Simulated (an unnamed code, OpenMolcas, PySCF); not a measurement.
How long does CCSD(T) take for AlH4?

AlH4 has 5 atoms, and is taken here as neutral and with spin multiplicity 2. A run at the CCSD(T)/def2-QZVPP level (190 basis functions) took 11 s in the unnamed code, on one NVIDIA H100 GPU and 2 threads of an AMD EPYC 7R13 (Zen 3).

Neighbour distances: Al–H 1.66 Å. Single points, computed with the unnamed code. Settings: unrestricted.

Method    Basis                       Energy (hartree)  Correlation energy (hartree)  Wall time  Hardware                                            Notes
PBE       aug-cc-pVDZ (63 functions)  −244.50553        –                             2.9 s      1 thread, AMD EPYC 7R13 (Zen 3)
r²SCAN    aug-cc-pVDZ (63 functions)  −244.62113        –                             6.0 s      1 thread, AMD EPYC 7R13 (Zen 3)
HF        aug-cc-pVDZ (63 functions)  −244.05345        –                             0.48 s     1 thread, AMD EPYC 7R13 (Zen 3)
B3LYP     aug-cc-pVDZ (63 functions)  −244.67893        –                             3.8 s      1 thread, AMD EPYC 7R13 (Zen 3)
PBE0      aug-cc-pVDZ (63 functions)  −244.52576        –                             4.0 s      1 thread, AMD EPYC 7R13 (Zen 3)
ωB97M-V   aug-cc-pVDZ (63 functions)  −244.59997        –                             18 s       1 thread, AMD EPYC 7R13 (Zen 3)
B2PLYP    aug-cc-pVDZ (63 functions)  −244.51047        –                             4.4 s      1 thread, AMD EPYC 7R13 (Zen 3)                     5 frozen orbitals
RPA@PBE   aug-cc-pVDZ (63 functions)  −244.29110        −0.26853                      4.1 s      1 thread, AMD EPYC 7R13 (Zen 3)                     5 frozen orbitals
CCSD(T)   aug-cc-pVDZ (63 functions)  −244.18366        −0.13020                      1.9 s      1 thread, AMD EPYC 7R13 (Zen 3)                     5 frozen orbitals
CCSD(T)   def2-QZVPP (190 functions)  −244.22080        −0.14847                      11 s       1 × NVIDIA H100 + 2 threads, AMD EPYC 7R13 (Zen 3)  5 frozen orbitals
CCSDT(Q)  aug-cc-pVDZ (63 functions)  −244.18470        −0.13123                      6.5 s      1 × NVIDIA H100 + 2 threads, AMD EPYC 7R13 (Zen 3)  5 frozen orbitals

No ratio to PBE/aug-cc-pVDZ is drawn for the higher levels, because of different hardware or settings or searches for a lower state. CCSDT(Q)/aug-cc-pVDZ lies 1.04 millihartree below CCSD(T)/aug-cc-pVDZ.

Another geometry was used too. Neighbour distances: Al–H 1.63 Å. Single points, computed with the unnamed code. Settings: 3-21G (21 functions); unrestricted. Each run used 1 thread of an Arm Neoverse V1.

Method   Energy (hartree)  Correlation energy (hartree)  Wall time  Notes
PBE      −243.16797        –                             4.2 s
MP2      −242.77696        −0.04645                      0.26 s     5 frozen orbitals
full CI  −242.80133        –                             14 s       5 frozen orbitals

No ratio to PBE is drawn for MP2 or full CI, because of searches for a lower state.

The geometry is the same as just above. Single points, run with OpenMolcas 26.06. Settings: STO-3G (13 functions). Each one ran with 1 thread of an Intel Xeon Platinum 8488C (Sapphire Rapids).

Method   Energy (hartree)  Dipole (D)  Notes
PBE      −241.56688        0.01        unrestricted
r²SCAN   −241.69205        0.01        unrestricted
HF       −241.12706        3.22        unrestricted
PBE0     −241.59287        0.02        unrestricted
CCSD(T)  −241.19164        –           5 frozen orbitals; restricted open-shell

Another geometry was used too. Neighbour distances: Al–H 1.65 Å. Single points, run with PySCF 2.14.0 (with in-house routines). Settings: unrestricted. Each one ran with 1 thread of an Arm Neoverse V1.

Method        Basis                            Energy (hartree)  Correlation energy (hartree)  Dipole (D)  Notes
HF            jun-cc-pV(T+d)Z (104 functions)  −244.10130        –                             3.34        density fitting
B3LYP-D3(BJ)  ma-def2-TZVP (65 functions)      −244.72559        –                             0.00        density fitting
MP2           jun-cc-pV(T+d)Z (104 functions)  −244.20307        −0.10177                      –           5 frozen orbitals
CCSD(T)       jun-cc-pV(T+d)Z (104 functions)  −244.23460        −0.13330                      –           5 frozen orbitals

No ratio to HF/jun-cc-pV(T+d)Z is drawn for B3LYP-D3(BJ)/ma-def2-TZVP, MP2/jun-cc-pV(T+d)Z or CCSD(T)/jun-cc-pV(T+d)Z, since the runs differ in settings. MP2/jun-cc-pV(T+d)Z gives 76 % of the correlation energy of CCSD(T)/jun-cc-pV(T+d)Z.

The CCSD(T)/def2-QZVPP run was launched with:
    dft run in.yaml --threads 2 --pin off --events-out ev --progress --plain --max-ram 24576MiB --backend cuda --devices 0, --max-vram 18GiB

Times are wall-clock times, each measured once on a host shared with other jobs, which makes it rough. Other jobs may have used the GPU too. The times of the unnamed code are those of a development build of December 2026. Unless noted, its times include a search for a lower state from other starts. The results hold for the settings shown, and need not be converged.
